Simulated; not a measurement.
C2H11OPSi2: results and run times by method

C2H11OPSi2 (SMILES C[SiH2]O[SiH](C)P) has 17 atoms, and is taken here as neutral and with spin multiplicity 1. A run at the CCSD(T)/def2-SVP level (151 basis functions) took 23 s, on 4 threads of an Arm Neoverse V2. Every run below took under a minute.

Neighbour distances include: Si–P 2.29 Å, Si–O 1.68 Å, Si–C 1.88 Å, P–H 1.44 Å. Single points, computed with an electronic-structure code. Each run used 4 threads of an Arm Neoverse V2.

Method   Basis                       Energy (hartree)  Correlation energy (hartree)  Wall time  Notes
MP2      def2-TZVPP (373 functions)  −1076.82747       −0.99925                      9.3 s      18 frozen orbitals
CCSD(T)  def2-SVP (151 functions)    −1076.21681       −0.90356                      23 s       18 frozen orbitals

No cost ratio is given, since the runs differ in settings.

Another geometry was used too. Neighbour distances include: Si–P 2.24 Å, Si–O 1.62 to 1.63 Å, Si–C 1.90 Å, P–H 1.38 Å. Single point, computed with an electronic-structure code. Settings: def2-SVP (151 functions); no search from other starts. r²SCAN-D4 took 2.2 s on 4 threads of an Arm Neoverse V2. Result: energy −1077.92026 hartree.

The CCSD(T)/def2-SVP run was launched with:
    dft run input.yaml --threads 4 --pin off --max-ram 7830MiB --events-out events.jsonl --progress --plain --runs-dir runs

Each time is the wall time of a single run on a host shared with other jobs, which makes it rough. The program was a development build of December 2026, and later builds may differ in speed. Unless noted, its times include a search for a lower state from other starts. Results belong to these settings; their convergence is not shown here.
